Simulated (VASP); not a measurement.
# Timings for Ge: PBEsol and r²SCAN

The system is a crystal of composition Ge. A relaxation of cell and atoms at the r²SCAN level (8 atoms, 4×4×4 k mesh) took 42 min in VASP, with 1 MPI rank on a virtual AMD Turin.

Starting cell: 8 atoms, space group Pm-3n, edges of 5.700 Å, angles of 90°, 23.15 Å³ per atom. Relaxations of cell and atoms, computed with VASP 6.6.1. Settings: plane waves to 600 eV with PAW (Ge_d); a 4×4×4 k mesh; no spin polarisation.

| Method | Relaxed volume (Å³/atom) | Gap (eV) | Wall time | Hardware |
| --- | --- | --- | --- | --- |
| PBEsol | 18.94 | none | 3.2 min | 1 MPI rank, Intel Xeon 6975P-C (Granite Rapids) |
| r²SCAN | 19.37 | none | 42 min | 1 MPI rank, virtual AMD Turin |

No ratio is drawn from the two times, since the runs differ in hardware. The cell relaxes to 19.37 Å³ per atom with r²SCAN, against 18.94 with PBEsol. The time of r²SCAN includes a first step with PBE, which took 86 s. A busy host probably lengthened the run of r²SCAN.

Each step of the r²SCAN run was launched with `mpirun -np 1 vasp_std > vasp.out`.

Each time is the wall time of a single run on a shared host, where other jobs can slow it. Results belong to these settings; their convergence is not shown here.
